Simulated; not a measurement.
# The cost of calculations on TiMo

The system is a crystal of composition TiMo. A relaxation of cell and atoms at the r²SCAN level (2 atoms, 6×6×6 k mesh) needed 11 s, on 1 thread of a virtual AMD Turin (Zen 5).

Starting cell: 2 atoms, space group F-43m, edges of 3.630 Å, angles of 60°, 16.92 Å³ per atom. Relaxations of cell and atoms, computed with an electronic-structure code. Settings: a 6×6×6 k mesh; no spin polarisation.
- PBE (plane waves to 420 eV with PAW): 8.0 s on 1 thread of an Intel Xeon Platinum 8375C (Ice Lake); relaxed volume 22.31 Å³/atom, no gap
- r²SCAN (plane waves to 500 eV with PAW): 11 s on 1 thread of a virtual AMD Turin (Zen 5); relaxed volume 21.62 Å³/atom, no gap

No cost ratio is given, since the runs differ in hardware and settings.

The r²SCAN run was launched with `dft run input.yaml --threads 1 --pin off --max-ram 3072MiB --backend cpu --events-out ev --progress --plain --runs-dir out`.

Times are wall-clock times, each measured once on a shared host, where other jobs can slow it. The times of the program are those of a development build of December 2026. Results belong to these settings; their convergence is not shown here.
